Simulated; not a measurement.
What PBE and HSE06 cost for LiZn48O48

The system is a supercell of composition LiZn48O48 with a charge of +1 per cell. A run at the HSE06 level (97 atoms, 1×1×1 shifted k mesh) finished in 57 s, on one NVIDIA GB300 GPU and 8 threads of an Arm Neoverse V2. Every run below took under five minutes.

Cell: 97 atoms, edges of 9.690, 11.189 and 10.429 Å, angles of 90°, 11.66 Å³ per atom. Single points with forces, populations and analysis of states, computed with an electronic-structure code. Settings: a 1×1×1 shifted k mesh; no spin polarisation; symmetry off.

Method  Basis        Gap (eV)  Largest force (eV/Å)  Wall time  Hardware
LDA     PAW, 420 eV  1.75      0.160                 8.3 s      1 × NVIDIA H100 + 4 threads, AMD EPYC 7R13 (Zen 3)
PBE     PAW, 420 eV  1.81      0.186                 10 s       1 × NVIDIA H100 + 4 threads, AMD EPYC 7R13 (Zen 3)
r²SCAN  PAW, 500 eV  2.19      0.078                 7.6 s      1 × NVIDIA GB300 + 8 threads, Arm Neoverse V2
HSE06   PAW, 420 eV  3.45      0.182                 57 s       1 × NVIDIA GB300 + 8 threads, Arm Neoverse V2
PBE0    PAW, 420 eV  4.17      0.186                 80 s       1 × NVIDIA H100 + 4 threads, AMD EPYC 7R13 (Zen 3)

No ratio to PBE is drawn for r²SCAN, HSE06 or PBE0, because of different hardware or settings or a GPU on a shared host. From PBE to HSE06 the gap goes from 1.81 to 3.45 eV.

The HSE06 run was launched with:
    dft run in.yaml --threads 8 --pin off --max-ram 118750MiB --runs-dir r --events-out ev --progress --plain --backend cuda --devices 0,

Times are wall-clock times, each measured once on a host shared with other jobs, which makes it rough. Other jobs may have used the GPU too. The times of the program are those of a development build of December 2026. Gaps lie between the cell's highest filled and lowest empty level on the k mesh. Results belong to these settings; their convergence is not shown here.
